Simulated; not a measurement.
# How long does CCSD(T) take for C4F6?

C4F6 has 10 atoms, and is taken here with a charge of −1 and with spin multiplicity 2. A run at the CCSD(T)/def2-SVP level (140 basis functions) finished in 36 s, on 8 threads of an Intel Xeon 6975P-C (Granite Rapids).

Neighbour distances: C–F 1.36 to 1.37 Å, C–C 1.29 to 1.45 Å. Single points, run with an electronic-structure code. Settings: def2-SVP (140 functions); unrestricted. Each run used 8 threads of an Intel Xeon 6975P-C (Granite Rapids).

| Method | Energy (hartree) | Correlation energy (hartree) | Wall time | Notes |
| --- | --- | --- | --- | --- |
| PBE | −750.11527 | – | 0.74 s |  |
| SVWN5 | −745.73479 | – | 0.44 s |  |
| r²SCAN | −750.52013 | – | 1.5 s |  |
| HF | −747.42916 | – | 2.1 s |  |
| B3LYP | −750.84173 | – | 0.98 s |  |
| PBE0-D4 | −750.12140 | – | 1.1 s |  |
| ωB97M-V | −750.66132 | – | 2.9 s |  |
| B2PLYP | −750.24886 | – | 1.4 s | 10 frozen orbitals |
| MP2 | −749.02438 | −1.59522 | 1.7 s | 10 frozen orbitals |
| RPA@PBE | −749.66779 | −2.33400 | 1.3 s | 10 frozen orbitals |
| CCSD(T) | −749.08953 | −1.66037 | 36 s | 10 frozen orbitals |

No ratio to PBE is drawn for the higher levels, because of different settings or searches for a lower state. MP2 gives 96 % of the correlation energy of CCSD(T).

The CCSD(T) run was launched with `dft run in.yaml --threads 8 --pin off --max-ram 17400MiB --events-out events.jsonl --progress --plain --runs-dir runs`.

Each time is the wall time of a single run on a shared host, where other jobs can slow it. The program was a development build of December 2026, and later builds may differ in speed. Unless noted, its times include a search for a lower state from other starts. The results hold for the settings shown, and need not be converged.
